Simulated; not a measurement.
# SnGeSiH4 at 2 levels of theory: results, times and hardware

SnGeSiH4 has 7 atoms, and is taken here with a charge of +1 and with spin multiplicity 2. A run at the r²SCAN-D4/def2-SVP level (96 basis functions) finished in 2.1 s, on 2 threads of an Intel Xeon 6975P-C (Granite Rapids). Every run below took under ten seconds.

Neighbour distances: Sn–Si 2.62 Å, Ge–H 1.83 Å, Si–H 1.50 to 1.74 Å. No bond of normal length joins GeH2 and SnSiH2, which come within 1.98 Å. Single points, run with an electronic-structure code. Settings: unrestricted. Hardware for each run: 2 threads of an Intel Xeon 6975P-C (Granite Rapids).

| Method | Basis | Energy (hartree) | Wall time | Notes |
| --- | --- | --- | --- | --- |
| r²SCAN-D4 | def2-SVP (96 functions) | −2582.55226 | 2.1 s | no search from other starts; core potential |
| HF | STO-3G (58 functions) | −8302.64800 | 1.7 s |  |

No cost ratio is given, since the runs differ in settings.

The r²SCAN-D4/def2-SVP run was launched with `dft run input.yaml --threads 2 --pin off --max-ram 4350MiB --events-out events.jsonl --progress --plain --runs-dir runs`.

Each time is the wall time of a single run on a host shared with other jobs, which makes it rough. The times of the program are those of a development build of December 2026. Unless noted, its times include a search for a lower state from other starts. The results hold for the settings shown, and need not be converged.
